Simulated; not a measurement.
# The cost of calculations on CH6SiTe

CH6SiTe (SMILES C[Te][SiH3]) has 9 atoms, and is taken here as neutral and with spin multiplicity 1. A run at the CCSD(T)/def2-TZVP level (154 basis functions) finished in 38 s, on 2 threads of an Arm Neoverse V1.

Neighbour distances: Si–Te 2.51 Å, C–Te 2.19 Å, Si–H 1.49 Å, C–H 1.10 Å. Single points, run with an electronic-structure code. Settings: core potential. Each run used 2 threads of an Arm Neoverse V1.
- PBE0 (def2-TZVPD, 193 functions; also forces): 6.3 s; energy −599.09889 hartree, HOMO–LUMO gap 5.19 eV, dipole 1.12 D
- CCSD(T) (def2-TZVP, 154 functions; 10 frozen orbitals): 38 s; energy −598.12734 hartree, correlation energy −0.79798 hartree

No cost ratio is given, since the runs differ in settings.

Another geometry was used too. Neighbour distances: Si–Te 2.49 Å, C–Te 2.16 Å, Si–H 1.46 Å, C–H 1.08 Å. Single point, run with an electronic-structure code. Settings: def2-SVP (88 functions); no search from other starts; core potential. r²SCAN-D4 took 1.6 s on 2 threads of an Arm Neoverse V1. Result: energy −599.15383 hartree.

The CCSD(T)/def2-TZVP run was launched with `dft run input.yaml --threads 2 --pin off --max-ram 4350MiB --events-out events.jsonl --progress --plain --runs-dir runs`.

Each time is the wall time of a single run on a shared host, where other jobs can slow it. The times of the program are those of a development build of December 2026. Unless noted, its times include a search for a lower state from other starts. The results hold for the settings shown, and need not be converged.
